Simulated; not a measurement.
# What HF and r²SCAN cost for C4H5Ga

C4H5Ga has 10 atoms, and is taken here as neutral and with spin multiplicity 1. A run at the r²SCAN-D4/def2-SVP level (113 basis functions) finished in 1.4 s, on 2 threads of an Intel Xeon Platinum 8488C (Sapphire Rapids). Every run below took under ten seconds.

Neighbour distances: Ga–C 2.16 Å, C–C 1.30 to 1.52 Å, C–H 1.06 to 1.10 Å. Single points, run with an electronic-structure code. Each one ran with 2 threads of an Intel Xeon Platinum 8488C (Sapphire Rapids).

| Method | Basis | Energy (hartree) | Wall time | Notes |
| --- | --- | --- | --- | --- |
| r²SCAN-D4 | def2-SVP (113 functions) | −2079.69332 | 1.4 s | no search from other starts |
| HF | STO-3G (43 functions) | −2053.20171 | 0.82 s |  |

No ratio is drawn from the two times, since the runs differ in settings.

The r²SCAN-D4/def2-SVP run was launched with `dft run input.yaml --threads 2 --pin off --max-ram 4350MiB --events-out events.jsonl --progress --plain --runs-dir runs`.

Each time is the wall time of a single run on a host shared with other jobs, which makes it rough. The program was a development build of December 2026, and later builds may differ in speed. Unless noted, its times include a search for a lower state from other starts. Results belong to these settings; their convergence is not shown here.
